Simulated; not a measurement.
# Li2AuGe: results and run times by method

The system is a crystal of composition Li2AuGe. A relaxation of cell and atoms at the r²SCAN level (4 atoms, 14×14×14 k mesh) finished in 94 s, on 1 thread of an Arm Neoverse V2. Every run below took under five minutes.

Starting cell: 4 atoms, space group F-43m, edges of 4.362 Å, angles of 60°, 14.67 Å³ per atom. Relaxations of cell and atoms, run with an electronic-structure code. Settings: a 14×14×14 k mesh; no spin polarisation.

| Method | Basis | Relaxed volume (Å³/atom) | Gap (eV) | Wall time | Hardware |
| --- | --- | --- | --- | --- | --- |
| PBE | PAW, 420 eV | 15.20 | none | 72 s | 1 thread, Arm Neoverse V1 |
| r²SCAN | PAW, 500 eV | 14.73 | none | 94 s | 1 thread, Arm Neoverse V2 |

No ratio is drawn from the two times, since the runs differ in hardware and settings.

The r²SCAN run was launched with `dft run input.yaml --threads 1 --pin off --max-ram 2560MiB --backend cpu --events-out ev --progress --plain --runs-dir out`.

Each time is the wall time of a single run on a host shared with other jobs, which makes it rough. The times of the program are those of a development build of December 2026. The results hold for the settings shown, and need not be converged.
